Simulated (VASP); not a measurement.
# What PBE and HSE06 cost for PtSnSe4

The system is an interface cell of composition PtSnSe4. A run at the HSE06 level (6 atoms, 6×6×1 k mesh) finished in 22 min in VASP, with 4 MPI ranks on an Intel Xeon Platinum 8559C (Emerald Rapids).

Cell: 6 atoms, edges of 3.749, 3.749 and 24.000 Å, angles of 90°, 90° and 120°. Single points with forces and stress, computed with VASP 6.6.1. Settings: no spin polarisation.

| Method | Basis | k mesh | Gap (eV) | Largest force (eV/Å) | Wall time | Hardware | Notes |
| --- | --- | --- | --- | --- | --- | --- | --- |
| PBE | PAW (Pt, Se, Sn_d), 400 eV | 12×12×1 | 0.47 | 0.378 | 3.3 min | 1 MPI rank, Intel Xeon (Emerald Rapids) |  |
| r²SCAN+rVV10 | PAW (Pt, Se, Sn_d), 440 eV | 12×12×1 | 0.68 | 0.049 | 25 min | 1 MPI rank, Intel Xeon (Emerald Rapids) | also fields on a grid |
| HSE06 | PAW (Pt, Se, Sn_d), 400 eV | 6×6×1 | 1.08 | 0.312 | 22 min | 4 MPI ranks, Intel Xeon Platinum 8559C (Emerald Rapids) | also fields on a grid |

No ratio to PBE is drawn for r²SCAN+rVV10 or HSE06, since the runs differ in hardware or settings. The times of r²SCAN+rVV10 and HSE06 include a first step with PBE, which took 4.5 min and 24 s. A busy host probably lengthened the run of HSE06.

Each step of the HSE06 run was launched with `mpirun -np 4 vasp_std > vasp.out`.

Times are wall-clock times, each measured once on a host shared with other jobs, which makes it rough. Gaps lie between the cell's highest filled and lowest empty level on the k mesh. Results belong to these settings; their convergence is not shown here.
